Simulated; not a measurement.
# What PBE and MP2 cost for Ta3P3

Ta3P3 has 6 atoms, and is taken here as neutral and with spin multiplicity 3, which need not be its ground state. A run at the MP2/def2-TZVP level (231 basis functions) needed 15 s, on 4 threads of an Arm Neoverse V1, building on an earlier run. Every run below took under five minutes.

Neighbour distances: Ta–Ta 2.48 to 2.79 Å, Ta–P 2.49 to 2.66 Å, P–P 2.23 Å. Single points, run with an electronic-structure code. Settings: def2-TZVP (231 functions); unrestricted; no search from other starts; core potential; started from an earlier run. Each run used 4 threads of an Arm Neoverse V1.
- PBE-D4: 11 s; energy −1194.85571 hartree
- r²SCAN-D4: 28 s; energy −1195.20256 hartree
- PBE0-D4: 20 s; energy −1194.77151 hartree
- ωB97M-V: 1.7 min; energy −1194.81199 hartree
- B2PLYP (15 frozen orbitals): 34 s; energy −1194.45488 hartree
- MP2 (15 frozen orbitals): 15 s; energy −1192.88101 hartree, correlation energy −1.53564 hartree

No ratio to PBE-D4 is drawn for the higher levels, because of a start from an earlier run. ⟨S²⟩ of the unrestricted determinant reaches 3.06, against 2.00 for a pure spin state.

The MP2 run was launched with `dft run in.yaml --threads 4 --pin off --events-out ev --progress --plain --max-ram 4787MiB`.

Times are wall-clock times, each measured once on a host shared with other jobs, which makes it rough. The times of the program are those of a development build of December 2026. Results belong to these settings; their convergence is not shown here.
